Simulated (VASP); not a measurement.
# Pd4Al: results and run times by method

The system is a crystal of composition Pd4Al. A run at the r²SCAN-D3(BJ) level (5 atoms, 18×18×4 k mesh) needed 16 min in VASP, with 1 MPI rank on an Intel Xeon.

Cell: 5 atoms, space group P-3m1, edges of 2.848, 2.848 and 10.802 Å, angles of 90°, 90° and 120°, 15.18 Å³ per atom. Single points with forces and stress, computed with VASP 6.6.1. Settings: an 18×18×4 k mesh; no spin polarisation.

| Method | Basis | Gap (eV) | Pressure (GPa) | Largest force (eV/Å) | Wall time | Hardware |
| --- | --- | --- | --- | --- | --- | --- |
| PBE | PAW (Al, Pd), 520 eV | none | −0.1 | 0.024 | 11 min | 1 MPI rank, AMD EPYC 7571 |
| r²SCAN-D3(BJ) | PAW (Al, Pd), 550 eV | none | −6.8 | 0.042 | 16 min | 1 MPI rank, Intel Xeon |

No cost ratio is given, since the runs differ in hardware and settings. The time of r²SCAN-D3(BJ) includes a first step with PBE, which took 4.1 min.

Each step of the r²SCAN-D3(BJ) run was launched with `mpirun -np 1 vasp_std > vasp.out`.

Each time is the wall time of a single run on a host shared with other jobs, which makes it rough. The results hold for the settings shown, and need not be converged.
